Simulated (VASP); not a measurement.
# How long does r²SCAN take for Li4?

The system is a slab of composition Li4. A run at the r²SCAN level (4 atoms, 10×10×1 k mesh) finished in 11 min in VASP, with 1 MPI rank on an Intel Xeon.

Starting cell: 4 atoms, edges of 4.852, 4.852 and 22.971 Å, angles of 90°, 90° and 120°. Relaxation of the atoms, run with VASP 6.6.1. Settings: plane waves to 650 eV with PAW (Li_sv); a 9×9×1 k mesh; no spin polarisation. PBE took 17 min with 1 MPI rank on an Intel Xeon Platinum 8259CL (Cascade Lake). Result: no gap.

Another structure of this composition: 4 atoms, edges of 3.011, 3.011 and 24.376 Å, angles of 90°, 90° and 109.5°. Single point with forces and stress, run with VASP 6.6.1. Settings: plane waves to 520 eV with PAW (Li_sv); a 10×10×1 k mesh; no spin polarisation. r²SCAN took 11 min with 1 MPI rank on an Intel Xeon. Result: no gap, largest force 0.125 eV/Å.

The time of r²SCAN includes a first step with PBE, which took 82 s.

Each step of the r²SCAN run was launched with `mpirun -np 1 vasp_std > vasp.out`.

Times are wall-clock times, each measured once on a host shared with other jobs, which makes it rough. Results belong to these settings; their convergence is not shown here.
